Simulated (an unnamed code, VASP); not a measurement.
# What HSE06 cost for Ge65

The system is a supercell of composition Ge65 with a charge of +2 per cell. A run at the HSE06 level (65 atoms, 1×1×1 shifted k mesh) finished in 40 s in the unnamed code, on one NVIDIA GB200 GPU and 8 threads of an Arm Neoverse V2.

Cell: 65 atoms, edges of 11.351 Å, angles of 90°, 22.50 Å³ per atom. Single point with forces, populations and analysis of states, run with the unnamed code. Settings: plane waves to 420 eV with PAW; a 1×1×1 shifted k mesh; no spin polarisation; symmetry off. HSE06 took 40 s on one NVIDIA GB200 GPU and 8 threads of an Arm Neoverse V2. Result: largest force 0.040 eV/Å.

At one k point in this cell, the results of HSE06 may be off.

Cell: 65 atoms, edges of 11.351 Å, angles of 90°, 22.50 Å³ per atom. Its atoms' positions may differ from those above. Single point with forces, stress and fields on a grid, computed with VASP 6.6.1. Settings: plane waves to 410 eV with PAW (Ge_d); a 1×1×1 shifted k mesh; no spin polarisation; symmetry off; PBEsol. Result: largest force 0.016 eV/Å.

A busy host probably lengthened the run of PBEsol.

The HSE06 run was launched with `dft run in.yaml --threads 8 --pin off --max-ram 118750MiB --runs-dir r --events-out ev --progress --plain --backend cuda --devices 0, --max-vram 170GiB`.

Times are wall-clock times, each measured once on a shared host, where other jobs can slow it. Other jobs may have used the GPU too. The times of the unnamed code are those of a development build of December 2026. Results belong to these settings; their convergence is not shown here.
